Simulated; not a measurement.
# Timings for CH4B2FN: BLYP, CCSD(T) and more

CH4B2FN (SMILES BC=NBF) has 9 atoms, and is taken here as neutral and with spin multiplicity 1. A run at the CCSD(T)/def2-TZVPP level (211 basis functions) took 85 s, on 2 threads of an AMD EPYC 7B13 (Zen 3). Every run below took under five minutes.

Neighbour distances include: B–F 1.33 Å, C–N 1.26 Å, B–N 1.40 Å, B–C 1.54 Å. Single points, computed with an electronic-structure code. Each run used 2 threads of an AMD EPYC 7B13 (Zen 3).

| Method | Basis | Energy (hartree) | Correlation energy (hartree) | HOMO–LUMO gap (eV) | Dipole (D) | Wall time | Notes |
| --- | --- | --- | --- | --- | --- | --- | --- |
| BLYP-D4 | def2-TZVPP (211 functions) | −244.88124 | – | 4.17 | – | 2.3 s |  |
| revPBE-D4 | def2-TZVPP (211 functions) | −244.87175 | – | 4.18 | – | 2.0 s |  |
| B97M-V | def2-TZVPP (211 functions) | −244.90670 | – | 4.69 | – | 8.0 s |  |
| r²SCAN-D4 | def2-TZVPP (211 functions) | −244.80034 | – | 4.57 | 2.35 | 4.3 s | also forces |
| CAM-B3LYP-D4 | def2-TZVPP (211 functions) | −244.83212 | – | 9.02 | – | 3.1 s |  |
| HSE06-D4 | def2-TZVPP (211 functions) | −244.63849 | – | 5.68 | – | 3.0 s |  |
| PBE0-D4 | def2-TZVPP (211 functions) | −244.65141 | – | 6.47 | – | 3.1 s |  |
| PBE-QIDH | def2-TZVPP (211 functions) | −244.61025 | – | – | – | 6.0 s | 5 frozen orbitals |
| MP2 | def2-QZVPP (405 functions) | −244.45807 | −0.86776 | – | – | 20 s | 5 frozen orbitals |
| RPA@PBE | def2-TZVPP (211 functions) | −244.82868 | −1.30656 | – | – | 5.5 s | 5 frozen orbitals |
| CCSD(T) | def2-TZVPP (211 functions) | −244.44792 | −0.86880 | – | – | 85 s | 5 frozen orbitals |

At the same numerical settings on the same kind of machine, PBE-QIDH/def2-TZVPP took about 2.7 times as long as BLYP-D4/def2-TZVPP, RPA@PBE/def2-TZVPP about 2.4 times and CCSD(T)/def2-TZVPP about 37 times. No ratio to BLYP-D4/def2-TZVPP is drawn for r²SCAN-D4/def2-TZVPP or MP2/def2-QZVPP, since the runs differ in settings.

The CCSD(T)/def2-TZVPP run was launched with `dft run in.yaml --threads 2 --pin off --events-out ev --progress --plain --max-ram 4352MiB`.

Each time is the wall time of a single run on a shared host, where other jobs can slow it. The program was a development build of December 2026, and later builds may differ in speed. Unless noted, its times include a search for a lower state from other starts. The results hold for the settings shown, and need not be converged.
